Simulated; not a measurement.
# InN3H6 at 3 levels of theory: results, times and hardware

InN3H6 has 10 atoms, and is taken here with a charge of +1 and with spin multiplicity 2. A run at the PBE0-D4/def2-TZVP level (179 basis functions) needed 11 s, on 4 threads of an Arm Neoverse V2, building on an earlier run.

Neighbour distances: In–N 2.07 Å, N–H 1.03 Å. Single points, run with an electronic-structure code. Settings: def2-TZVP (179 functions); unrestricted; no search from other starts; core potential; started from an earlier run. Each run used 4 threads of an Arm Neoverse V2.

| Method | Energy (hartree) | Wall time |
| --- | --- | --- |
| PBE-D4 | −357.59116 | 3.4 s |
| r²SCAN-D4 | −357.75790 | 8.5 s |
| PBE0-D4 | −357.57727 | 11 s |

No ratio to PBE-D4 is drawn for r²SCAN-D4 or PBE0-D4, because of a start from an earlier run.

The PBE0-D4 run was launched with `dft run in.yaml --threads 4 --pin off --events-out ev --progress --plain --max-ram 3916MiB`.

Each time is the wall time of a single run on a shared host, where other jobs can slow it. The times of the program are those of a development build of December 2026. The results hold for the settings shown, and need not be converged.
